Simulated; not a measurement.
# What PBE and r²SCAN cost for In3GaSb2N2

The system is a periodic cell of composition In3GaSb2N2. A run at the r²SCAN level (8 atoms, 10×10×2 k mesh) finished in 7.0 min, on 1 thread of an Intel Xeon 6975P-C (Granite Rapids). Every run below took under ten minutes.

Cell: 8 atoms, edges of 3.320, 3.324 and 18.056 Å, angles of 90°, 90° and 60.1°, 21.58 Å³ per atom. Single points with forces, stress, bands on a path, DOS, Bader charges, populations and fields on a grid, computed with an electronic-structure code. Settings: a 10×10×2 k mesh; no spin polarisation. Each one ran with 1 thread of an Intel Xeon 6975P-C (Granite Rapids).
- PBE (plane waves to 420 eV with PAW): 4.1 min; no gap, pressure 0.0 GPa, largest force 0.001 eV/Å
- r²SCAN (plane waves to 500 eV with PAW): 7.0 min; no gap, pressure −2.6 GPa, largest force 0.267 eV/Å

No ratio is drawn from the two times, since the runs differ in settings.

The r²SCAN run was launched with `dft run input.yaml --threads 1 --pin off --max-ram 2560MiB --backend cpu --events-out ev --progress --plain --runs-dir out`.

Times are wall-clock times, each measured once on a host shared with other jobs, which makes it rough. The program was a development build of December 2026, and later builds may differ in speed. The results hold for the settings shown, and need not be converged.
